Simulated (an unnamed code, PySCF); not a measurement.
# Timings for C4H9O: PBE0-DH and more

C4H9O has 14 atoms, and is taken here as neutral and with spin multiplicity 2. A run at the PBE0-DH/aug-pcseg-2 level (437 basis functions) took 35 s in the unnamed code, on one NVIDIA H100 GPU and 2 threads of an AMD EPYC 7R13 (Zen 3).

Neighbour distances: C–O 1.33 Å, C–C 1.56 Å, C–H 1.10 Å. Single points with forces, run with the unnamed code. Settings: unrestricted.

| Method | Basis | Energy (hartree) | Dipole (D) | Wall time | Hardware | Notes |
| --- | --- | --- | --- | --- | --- | --- |
| LC-ωPBE | aug-cc-pVDZ (196 functions) | −232.88279 | 2.13 | 2.5 min | 4 threads, Arm Neoverse V1 |  |
| PBE0-DH | aug-pcseg-2 (437 functions) | −232.81541 | – | 35 s | 1 × NVIDIA H100 + 2 threads, AMD EPYC 7R13 (Zen 3) | 5 frozen orbitals; no search from other starts |

No ratio is drawn from the two times, since the runs differ in hardware and settings.

Another geometry was used too. Neighbour distances: C–O 1.37 Å, C–C 1.53 to 1.55 Å, C–H 1.10 Å. Single points, run with PySCF 2.14.0 (with in-house routines). Settings: def2-TZVP (209 functions); unrestricted; density fitting. Hardware for each run: 1 thread of an Arm Neoverse V2.

| Method | Energy (hartree) | Dipole (D) |
| --- | --- | --- |
| OPBE | −232.98124 | 2.08 |
| PBE0-D3(BJ) | −232.82398 | 2.04 |

The PBE0-DH/aug-pcseg-2 run was launched with `dft run in.yaml --threads 2 --pin off --events-out ev --progress --plain --max-ram 32768MiB --backend cuda --devices 0, --max-vram 18GiB`.

Each time is the wall time of a single run on a shared host, where other jobs can slow it. Other jobs may have used the GPU too. The times of the unnamed code are those of a development build of December 2026. Unless noted, its times include a search for a lower state from other starts. The results hold for the settings shown, and need not be converged.
